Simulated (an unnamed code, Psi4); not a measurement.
HfBr2F2 at 13 levels of theory: results, times and hardware

HfBr2F2 (SMILES [F][Hf]([F])([Br])[Br]) has 5 atoms, and is taken here as neutral and with spin multiplicity 1. A run at the CCSD(T)/def2-TZVPP level (214 basis functions) needed 98 s in the unnamed code, on 4 threads of an Arm Neoverse V1.

Neighbour distances: Hf–Br 2.49 Å, Hf–F 1.88 Å. Single points, computed with the unnamed code. Settings: core potential. Hardware for each run: 4 threads of an Arm Neoverse V1.

Method     Basis                       Energy (hartree)  Correlation energy (hartree)  HOMO–LUMO gap (eV)  Dipole (D)  Wall time  Notes
LDA        def2-TZVPP (214 functions)  −5387.96456       –                             5.05                –           1.5 s
BLYP-D4    def2-TZVPP (214 functions)  −5396.48336       –                             5.09                –           2.6 s
B97M-V     def2-TZVPP (214 functions)  −5395.46539       –                             5.78                –           12 s
r²SCAN-D4  def2-TZVPP (214 functions)  −5396.37299       –                             5.67                0.06        7.0 s      also forces
HSE06-D4   def2-TZVPP (214 functions)  −5395.65767       –                             6.42                –           4.5 s
PBE0-D4    def2-TZVPP (214 functions)  −5395.65779       –                             7.19                –           4.4 s
ωB97X-V    def2-TZVPP (214 functions)  −5395.88871       –                             11.63               –           12 s
B2PLYP     def2-TZVPP (214 functions)  −5395.48525       –                             –                   –           7.5 s      20 frozen orbitals
MP2        def2-QZVPP (373 functions)  −5393.83887       −2.09374                      –                   –           18 s       20 frozen orbitals
RPA@PBE    def2-TZVPP (214 functions)  −5393.54304       −1.99694                      –                   –           6.5 s      20 frozen orbitals
CCSD(T)    def2-TZVPP (214 functions)  −5393.04343       −1.40700                      –                   –           98 s       20 frozen orbitals

With matching settings and hardware, B2PLYP/def2-TZVPP took about 5.1 times as long as LDA/def2-TZVPP, RPA@PBE/def2-TZVPP about 4.5 times and CCSD(T)/def2-TZVPP about 67 times. No ratio to LDA/def2-TZVPP is drawn for r²SCAN-D4/def2-TZVPP or MP2/def2-QZVPP, since the runs differ in settings.

Another geometry was used too. Neighbour distances: Hf–Br 2.48 Å, Hf–F 1.88 Å. Single points, computed with Psi4 1.11. Settings: density fitting; core potential. Hardware for each run: 2 threads of an Intel Xeon at 2.5 GHz (Skylake/Cascade Lake).

Method     Basis                       Energy (hartree)  Correlation energy (hartree)  HOMO–LUMO gap (eV)  Dipole (D)  Notes
PBE-D4     def2-TZVPP (214 functions)  −5395.51848       –                             5.14                0.08
r²SCAN-D4  def2-TZVPP (214 functions)  −5396.37345       –                             5.67                0.03
ωB97M-V    def2-TZVPP (214 functions)  −5396.04386       –                             11.41               0.01
MP2        def2-QZVPP (373 functions)  −5393.83834       −2.09330                      –                   –           20 frozen orbitals; density fitting for correlation

No ratio to PBE-D4/def2-TZVPP is drawn for r²SCAN-D4/def2-TZVPP, ωB97M-V/def2-TZVPP or MP2/def2-QZVPP, since the runs differ in settings.

The CCSD(T)/def2-TZVPP run was launched with:
    dft run in.yaml --threads 4 --pin off --events-out ev --progress --plain --max-ram 10444MiB

Each time is the wall time of a single run on a shared host, where other jobs can slow it. The times of the unnamed code are those of a development build of December 2026. Unless noted, its times include a search for a lower state from other starts. Results belong to these settings; their convergence is not shown here.
